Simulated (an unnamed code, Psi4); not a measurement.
AlHSCl at 2 levels of theory: results, times and hardware

AlHSCl has 4 atoms, and is taken here with a charge of −1 and with spin multiplicity 1. A run at the ωB97M-V/ANO-RCC-VTZP level (116 basis functions) finished in 30 s in the unnamed code, on 2 threads of an AMD EPYC 7R13 (Zen 3).

Neighbour distances: Al–Cl 2.11 Å, Al–S 2.19 Å, S–H 1.34 Å. Single point with forces, computed with the unnamed code. Settings: ANO-RCC-VTZP (116 functions); density fitting. ωB97M-V took 30 s on 2 threads of an AMD EPYC 7R13 (Zen 3). Result: energy −1104.48068 hartree.

Neighbour distances: Al–Cl 2.11 Å, Al–S 2.19 Å, S–H 1.34 Å. Single point, run with Psi4 1.11. Settings: cc-pwCVTZ (191 functions); unrestricted; density fitting; ωB97X-D3 on 1 thread of an AMD EPYC 7R43 (Zen 3). Result: energy −1101.60004 hartree.

The ωB97M-V/ANO-RCC-VTZP run was launched with:
    dft run in.yaml --threads 2 --pin off --events-out ev --progress --plain --max-ram 32768MiB --backend cpu

Each time is the wall time of a single run on a shared host, where other jobs can slow it. The unnamed code was a development build of December 2026, and later builds may differ in speed. Unless noted, its times include a search for a lower state from other starts. Results belong to these settings; their convergence is not shown here.
